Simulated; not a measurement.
# How long does CCSD(T) take for LiH2?

LiH2 has 3 atoms, and is taken here with a charge of +1 and with spin multiplicity 3, which need not be its ground state. A run at the CCSD(T)/cc-pVQZ level (115 basis functions) finished in 27 s, on 1 thread of an Arm Neoverse V2. Every run below took under a minute.

No bond of normal length joins Li, H and H, which come within 4.51 Å. The geometry need not be a minimum. Single points, computed with an electronic-structure code. Each run used 1 thread of an Arm Neoverse V2.

| Method | Basis | Energy (hartree) | Correlation energy (hartree) | Wall time | Notes |
| --- | --- | --- | --- | --- | --- |
| PBE | cc-pVQZ (115 functions) | −8.25697 | – | 0.90 s | unrestricted |
| r²SCAN | cc-pVQZ (115 functions) | −8.28251 | – | 1.5 s | unrestricted; also forces |
| HF | cc-pVQZ (115 functions) | −8.23708 | – | 0.18 s | unrestricted |
| B3LYP | cc-pVQZ (115 functions) | −8.29132 | – | 0.98 s | unrestricted |
| BHLYP | cc-pVQZ (115 functions) | −8.27937 | – | 0.90 s | unrestricted |
| HSE06 | cc-pVQZ (115 functions) | −8.26427 | – | 1.1 s | unrestricted |
| B2PLYP | cc-pVQZ (115 functions) | −8.26681 | – | 1.2 s | 1 frozen orbital; unrestricted |
| MP2 | def2-mTZVP (14 functions) | −8.24883 | −0.01273 | 0.06 s | no frozen orbitals; unrestricted |
| RPA@PBE | cc-pVQZ (115 functions) | −8.27448 | −0.03958 | 1.2 s | 1 frozen orbital; unrestricted |
| FIC-NEVPT4(SD)(4,4) | def2-SVP (19 functions) | −8.23383 | – | 0.24 s | restricted open-shell |
| CCSD(T) | cc-pVQZ (115 functions) | −8.23708 | 0.00000 | 27 s | 1 frozen orbital; unrestricted; also forces |
| CCSDT(Q) | cc-pVDZ (24 functions) | −8.23513 | 0.00000 | 1.1 s | 1 frozen orbital; restricted open-shell; also forces |
| full CI | 6-31++G** (31 functions) | −8.23385 | – | 1.1 s | no frozen orbitals; restricted open-shell; also forces |

No ratio to PBE/cc-pVQZ is drawn for the higher levels, because of different settings or searches for a lower state.

The CCSD(T)/cc-pVQZ run was launched with `dft run in.yaml --threads 1 --pin off --events-out ev --progress --plain --max-ram 2393MiB`.

Each time is the wall time of a single run on a shared host, where other jobs can slow it. The program was a development build of December 2026, and later builds may differ in speed. Unless noted, its times include a search for a lower state from other starts. The results hold for the settings shown, and need not be converged.
